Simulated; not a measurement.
The cost of calculations on Ba2ZnP2

The system is a crystal of composition Ba2ZnP2. A run at the r²SCAN level (10 atoms, 6×6×6 k mesh) finished in 95 s, on 1 thread of an Arm Neoverse V2. Every run below took under ten minutes.

Cell: 10 atoms, space group P4_2/mcm, edges of 6.712, 6.712 and 6.464 Å, angles of 90°, 29.12 Å³ per atom. Single points with forces and stress, run with an electronic-structure code. Settings: a 6×6×6 k mesh; no spin polarisation. Each run used 1 thread of an Arm Neoverse V2.

Method  Basis        Gap (eV)  Pressure (GPa)  Largest force (eV/Å)  Wall time  Notes
PBE     PAW, 420 eV  0.47      0.0             0.006                 5.0 min    also bands on a path, DOS, Bader charges, populations and fields on a grid
r²SCAN  PAW, 500 eV  0.72      −0.4            0.118                 95 s

No cost ratio is given, since the runs differ in settings.

The r²SCAN run was launched with:
    dft run input.yaml --threads 1 --pin off --max-ram 2560MiB --backend cpu --events-out ev --progress --plain --runs-dir out

Times are wall-clock times, each measured once on a host shared with other jobs, which makes it rough. The times of the program are those of a development build of December 2026. Gaps are read on the k mesh, which can miss the band edges. Results belong to these settings; their convergence is not shown here.
